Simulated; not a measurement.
# What PBE and r²SCAN cost for Hf2O

The system is a crystal of composition Hf2O. A run at the r²SCAN level (6 atoms, 6×6×10 k mesh) needed 36 s, on 1 thread of an Intel Xeon 6975P-C (Granite Rapids). Every run below took under a minute.

Starting cell: 6 atoms, space group Pnnm, edges of 4.465, 5.315 and 3.299 Å, angles of 90°, 13.04 Å³ per atom. Relaxation of cell and atoms, run with an electronic-structure code. Settings: plane waves to 420 eV with PAW; a 4×3×5 k mesh; no spin polarisation. PBE took 27 s on 1 thread of an Intel Xeon 6975P-C (Granite Rapids). Result: relaxed volume 15.51 Å³/atom, no gap.

Another cell: 6 atoms, space group Pnnm, edges of 5.102, 5.739 and 3.181 Å, angles of 90°, 15.52 Å³ per atom. Single point with forces and stress, run with an electronic-structure code. Settings: plane waves to 500 eV with PAW; a 6×6×10 k mesh; no spin polarisation. r²SCAN took 36 s on 1 thread of an Intel Xeon 6975P-C (Granite Rapids). Result: no gap, pressure −3.3 GPa, largest force 0.033 eV/Å.

The r²SCAN run was launched with `dft run input.yaml --threads 1 --pin off --max-ram 2560MiB --backend cpu --events-out ev --progress --plain --runs-dir out`.

Each time is the wall time of a single run on a host shared with other jobs, which makes it rough. The times of the program are those of a development build of December 2026. The results hold for the settings shown, and need not be converged.
